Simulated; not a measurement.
# How long does r²SCAN take for CH2BrI?

CH2BrI (SMILES [BrH+][CH-]I) has 5 atoms, and is taken here as neutral and with spin multiplicity 1. A run at the r²SCAN-D4/def2-SVP level (82 basis functions) needed 1.3 s, on 2 threads of an Intel Xeon Platinum 8259CL (Cascade Lake). Every run below took under ten seconds.

Neighbour distances: C–I 2.16 Å, C–Br 2.02 Å, Br–H 1.42 Å, C–H 1.10 Å. Single points, computed with an electronic-structure code. Hardware for each run: 2 threads of an Intel Xeon Platinum 8259CL (Cascade Lake).

| Method | Basis | Energy (hartree) | Wall time | Notes |
| --- | --- | --- | --- | --- |
| r²SCAN-D4 | def2-SVP (82 functions) | −2910.74769 | 1.3 s | no search from other starts; core potential |
| HF | STO-3G (52 functions) | −9433.72165 | 0.60 s |  |

No ratio is drawn from the two times, since the runs differ in settings.

The r²SCAN-D4/def2-SVP run was launched with `dft run input.yaml --threads 2 --pin off --max-ram 4350MiB --events-out events.jsonl --progress --plain --runs-dir runs`.

Each time is the wall time of a single run on a shared host, where other jobs can slow it. The times of the program are those of a development build of December 2026. Unless noted, its times include a search for a lower state from other starts. The results hold for the settings shown, and need not be converged.
